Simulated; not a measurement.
CHBFIn at 2 levels of theory: results, times and hardware

CHBFIn (SMILES B=[C-][In+][F]) has 5 atoms, and is taken here as neutral and with spin multiplicity 1. A run at the r²SCAN-D4/def2-SVP level (73 basis functions) finished in 2.6 s, on 1 thread of an Intel Xeon at 2.5 GHz (Skylake/Cascade Lake). Every run below took under ten seconds.

Neighbour distances: In–F 2.04 Å, In–C 2.12 Å, B–C 1.34 Å, B–H 1.14 Å. Single points, computed with an electronic-structure code. Each one ran with 1 thread of an Intel Xeon at 2.5 GHz (Skylake/Cascade Lake).

Method     Basis                    Energy (hartree)  HOMO–LUMO gap (eV)  Wall time  Notes
r²SCAN-D4  def2-SVP (73 functions)  −353.27196        1.57                2.6 s      no search from other starts; core potential
HF         STO-3G (43 functions)    −5843.07077       –                   1.4 s

No ratio is drawn from the two times, since the runs differ in settings.

The r²SCAN-D4/def2-SVP run was launched with:
    dft run input.yaml --threads 1 --pin off --max-ram 2610MiB --events-out events.jsonl --progress --plain --runs-dir runs

Times are wall-clock times, each measured once on a host shared with other jobs, which makes it rough. The program was a development build of December 2026, and later builds may differ in speed. Unless noted, its times include a search for a lower state from other starts. The results hold for the settings shown, and need not be converged.
